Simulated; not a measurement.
# Rb2NaBiI6: results and run times by method

The system is a crystal of composition Rb2NaBiI6. A run at the HSE06 level (10 atoms, 2×2×2 k mesh) finished in 85 s, on 8 threads of an Arm Neoverse V2. Every run below took under five minutes.

Cell: 10 atoms, space group Fm-3m, edges of 8.707 Å, angles of 60°, 46.68 Å³ per atom. Single points with forces, stress and bands on a path, computed with an electronic-structure code. Settings: no spin polarisation. Hardware for each run: 8 threads of an Arm Neoverse V2.
- PBE (plane waves to 420 eV with PAW; 4×4×4 mesh): 9.7 s; gap 2.14 eV, pressure 0.5 GPa, largest force 0.040 eV/Å
- r²SCAN (plane waves to 500 eV with PAW; 4×4×4 mesh): 9.1 s; gap 2.56 eV, pressure 0.0 GPa, largest force 0.002 eV/Å
- HSE06 (plane waves to 420 eV with PAW; 2×2×2 mesh): 85 s; gap 2.97 eV, pressure 0.1 GPa, largest force 0.107 eV/Å
- PBE0 (plane waves to 420 eV with PAW; 2×2×2 mesh): 88 s; gap 3.66 eV, pressure 0.1 GPa, largest force 0.105 eV/Å

No ratio to PBE is drawn for r²SCAN, HSE06 or PBE0, since the runs differ in settings.

Starting cell: 10 atoms, space group Fm-3m, edges of 8.799 Å, angles of 60°, 48.17 Å³ per atom. Relaxations of cell and atoms, computed with an electronic-structure code. Settings: a 4×4×4 k mesh; no spin polarisation.
- PBEsol (plane waves to 420 eV with PAW; also fields on a grid): 66 s on 2 threads of an Arm Neoverse V2; relaxed volume 45.01 Å³/atom, gap 2.11 eV
- r²SCAN (plane waves to 500 eV with PAW): 27 s on 8 threads of an Arm Neoverse V2; relaxed volume 46.68 Å³/atom, gap 2.56 eV

No cost ratio is given, since the runs differ in hardware and settings.

The HSE06 run was launched with `dft run input.yaml --threads 8 --pin off --max-ram 11059MiB --backend cpu --events-out ev --progress --plain --runs-dir out`.

Each time is the wall time of a single run on a host shared with other jobs, which makes it rough. The times of the program are those of a development build of December 2026. Gaps are read on the k mesh, which can miss the band edges. The results hold for the settings shown, and need not be converged.
